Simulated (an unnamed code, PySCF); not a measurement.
# What CCSD(T) cost for C3H9Si

C3H9Si (SMILES CC[SiH+]C) has 13 atoms, and is taken here with a charge of +1 and with spin multiplicity 1. A run at the CCSD(T)/def2-SVP level (105 basis functions) needed 12 s in the unnamed code, on 1 thread of an AMD EPYC 7R43 (Zen 3).

Neighbour distances: Si–C 1.84 Å, C–C 1.57 Å, Si–H 1.48 Å, C–H 1.09 to 1.10 Å. Single points, computed with the unnamed code. Hardware for each run: 1 thread of an AMD EPYC 7R43 (Zen 3).
- PBE0 (def2-TZVPD, 235 functions; also forces): 17 s; energy −408.72289 hartree, HOMO–LUMO gap 6.10 eV
- MP2 (def2-TZVPP, 261 functions; 8 frozen orbitals): 10 s; energy −408.20265 hartree, correlation energy −0.62851 hartree
- CCSD(T) (def2-SVP, 105 functions; 8 frozen orbitals): 12 s; energy −407.92936 hartree, correlation energy −0.59005 hartree

No ratio to PBE0/def2-TZVPD is drawn for MP2/def2-TZVPP or CCSD(T)/def2-SVP, since the runs differ in settings.

Another geometry was used too. Neighbour distances: Si–C 1.82 to 1.83 Å, C–C 1.53 Å, Si–H 1.48 Å, C–H 1.10 to 1.11 Å. Single points, computed with PySCF 2.14.0 (with in-house routines). Settings: density fitting. Hardware for each run: 1 thread of an Arm Neoverse V1.
- TPSS (6-31+G*, 94 functions): energy −408.97202 hartree, HOMO–LUMO gap 4.05 eV
- ωB97X-D3(BJ) (def2-TZVP, 184 functions): energy −409.09902 hartree, HOMO–LUMO gap 10.67 eV

No cost ratio is given, since the runs differ in settings.

The CCSD(T)/def2-SVP run was launched with `dft run input.yaml --threads 1 --pin off --max-ram 2610MiB --events-out events.jsonl --progress --plain --runs-dir runs`.

Each time is the wall time of a single run on a shared host, where other jobs can slow it. The times of the unnamed code are those of a development build of December 2026. Unless noted, its times include a search for a lower state from other starts. Results belong to these settings; their convergence is not shown here.
